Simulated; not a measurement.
# YbLaS3 at 2 levels of theory: results, times and hardware

The system is a crystal of composition YbLaS3. A run at the r²SCAN+U level (10 atoms, 5×5×2 k mesh) needed 81 s, on 8 threads of an Arm Neoverse V1. Every run below took under five minutes.

Cell: 10 atoms, space group Cmcm, edges of 6.614, 6.614 and 9.514 Å, angles of 90°, 90° and 145.5°, 23.58 Å³ per atom. Single points with forces, stress and populations, computed with an electronic-structure code. Settings: spin-polarised.
- PBE (plane waves to 420 eV with PAW; 4×4×2 mesh): 62 s on 4 threads of an Intel Xeon at 2.5 GHz (Skylake/Cascade Lake); no gap, pressure 1.8 GPa, largest force 0.231 eV/Å, net moment 1.32 μB
- r²SCAN+U (plane waves to 500 eV with PAW; 5×5×2 mesh; U = 2.5 eV on Yb): 81 s on 8 threads of an Arm Neoverse V1; gap 0.04 eV, pressure 1.0 GPa, largest force 0.072 eV/Å, net moment 0.00 μB

No ratio is drawn from the two times, since the runs differ in hardware and settings.

The r²SCAN+U run was launched with `dft run input.yaml --threads 8 --pin off --max-ram 12288MiB --backend cpu --events-out ev --progress --plain --runs-dir out`.

Times are wall-clock times, each measured once on a shared host, where other jobs can slow it. The times of the program are those of a development build of December 2026. With spin, its times can include a search for a lower state. Gaps are read on the k mesh, which can miss the band edges. Results belong to these settings; their convergence is not shown here.
